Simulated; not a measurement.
# What PBEsol and HSE06 cost for CsPbI3

The system is a periodic cell of composition CsPbI3. A run at the HSE06 level (40 atoms, 1×1×1 shifted k mesh) took 1.9 min, on one NVIDIA H100 GPU and 2 threads of an AMD EPYC 7R13 (Zen 3). Every run below took under five minutes.

Cell: 40 atoms, space group Pm-3m, edges of 12.510 Å, angles of 90°, 48.95 Å³ per atom. Single points with forces, populations and analysis of states, computed with an electronic-structure code. Settings: a 1×1×1 shifted k mesh; no spin polarisation; symmetry off.

| Method | Basis | Gap (eV) | Wall time | Hardware | Notes |
| --- | --- | --- | --- | --- | --- |
| PBEsol | PAW, 420 eV | 2.84 | 2.5 min | 2 threads, AMD EPYC 7R13 (Zen 3) | also stress |
| r²SCAN | PAW, 500 eV | 3.16 | 4.1 min | 2 threads, AMD EPYC 7R13 (Zen 3) |  |
| HSE06 | PAW, 420 eV | 3.54 | 1.9 min | 1 × NVIDIA H100 + 2 threads, AMD EPYC 7R13 (Zen 3) |  |

No ratio to PBEsol is drawn for r²SCAN or HSE06, since the runs differ in hardware or settings. The gap is 0.70 eV wider with HSE06 than with PBEsol.

The HSE06 run was launched with `dft run in.yaml --threads 2 --pin off --max-ram 20900MiB --runs-dir r --events-out ev --progress --plain --backend cuda --devices 0, --max-vram 18GiB`.

Times are wall-clock times, each measured once on a host shared with other jobs, which makes it rough. Other jobs may have used the GPU too. The times of the program are those of a development build of December 2026. Gaps are read on the k mesh, which can miss the band edges. Results belong to these settings; their convergence is not shown here.
